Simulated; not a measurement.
What r²SCAN and CCSD(T) cost for C2H9AlS

C2H9AlS (SMILES C[CH2][AlH2-][SH2+]) has 13 atoms, and is taken here as neutral and with spin multiplicity 1. A run at the CCSD(T)/def2-SVP level (109 basis functions) took 6.9 s, on 2 threads of an Arm Neoverse V1. Every run below took under ten seconds.

Neighbour distances include: Al–S 2.58 Å, Al–C 1.98 Å, C–C 1.53 Å, S–H 1.35 Å. Single points, run with an electronic-structure code. Hardware for each run: 2 threads of an Arm Neoverse V1.

Method   Basis                       Energy (hartree)  Correlation energy (hartree)  Wall time  Notes
MP2      def2-TZVPP (272 functions)  −721.10931        −0.64550                      6.0 s      12 frozen orbitals
CCSD(T)  def2-SVP (109 functions)    −720.75390        −0.59825                      6.9 s      12 frozen orbitals

No cost ratio is given, since the runs differ in settings.

Another geometry was used too. Neighbour distances include: Al–S 2.50 Å, Al–C 2.01 Å, C–C 1.54 Å, S–H 1.33 Å. Single point, computed with an electronic-structure code. Settings: def2-SVP (109 functions); no search from other starts. r²SCAN-D4 took 2.2 s on 2 threads of an Arm Neoverse V1. Result: energy −721.86437 hartree, HOMO–LUMO gap 5.36 eV.

The CCSD(T)/def2-SVP run was launched with:
    dft run input.yaml --threads 2 --pin off --max-ram 5220MiB --events-out events.jsonl --progress --plain --runs-dir runs

Times are wall-clock times, each measured once on a shared host, where other jobs can slow it. The times of the program are those of a development build of December 2026. Unless noted, its times include a search for a lower state from other starts. Results belong to these settings; their convergence is not shown here.
